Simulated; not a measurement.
C3H8Cl3NSn at 11 levels of theory: results, times and hardware

C3H8Cl3NSn (SMILES CC(C)[NH][Sn]([Cl])([Cl])[Cl]) has 16 atoms, and is taken here as neutral and with spin multiplicity 1. A run at the CCSD(T)/def2-TZVPP level (412 basis functions) finished in 21 s, on one NVIDIA H100 GPU and 4 threads of an AMD EPYC 7R13 (Zen 3).

Neighbour distances include: Sn–Cl 2.30 to 2.31 Å, Sn–N 1.99 Å, C–N 1.47 Å, C–C 1.52 Å. Single points, computed with an electronic-structure code. Settings: core potential. Hardware for each run: one NVIDIA H100 GPU and 4 threads of an AMD EPYC 7R13 (Zen 3).

Method      Basis                       Energy (hartree)  Correlation energy (hartree)  HOMO–LUMO gap (eV)  Dipole (D)  Wall time  Notes
BLYP-D4     def2-TZVPP (412 functions)  −1768.93032       –                             3.11                –           2.8 s
revPBE-D4   def2-TZVPP (412 functions)  −1768.83008       –                             3.20                –           3.2 s
B97M-V      def2-TZVPP (412 functions)  −1768.69790       –                             3.84                –           5.5 s
r²SCAN-D4   def2-TZVPP (412 functions)  −1768.94669       –                             3.63                3.41        3.6 s      also forces
HSE06-D4    def2-TZVPP (412 functions)  −1768.37602       –                             4.66                –           4.2 s
PBE0-D4     def2-TZVPP (412 functions)  −1768.41169       –                             5.43                –           3.5 s
r²SCANh-D4  def2-TZVPP (412 functions)  −1768.92420       –                             4.47                –           4.2 s
B2PLYP      def2-TZVPP (412 functions)  −1768.29670       –                             –                   –           4.2 s      23 frozen orbitals
MP2         def2-QZVPP (760 functions)  −1766.81405       −1.94115                      –                   –           4.5 s      23 frozen orbitals
RPA@PBE     def2-TZVPP (412 functions)  −1767.29454       −2.57244                      –                   –           3.4 s      23 frozen orbitals
CCSD(T)     def2-TZVPP (412 functions)  −1766.58233       −1.75896                      –                   –           21 s       23 frozen orbitals

No ratio to BLYP-D4/def2-TZVPP is drawn for the higher levels, because of different settings or a GPU on a shared host.

The CCSD(T)/def2-TZVPP run was launched with:
    dft run in.yaml --threads 4 --pin off --events-out ev --progress --plain --max-ram 41984MiB --backend cuda --devices 0, --max-vram 37GiB

Times are wall-clock times, each measured once on a shared host, where other jobs can slow it. Other jobs may have used the GPU too. The program was a development build of December 2026, and later builds may differ in speed. Unless noted, its times include a search for a lower state from other starts. Results belong to these settings; their convergence is not shown here.
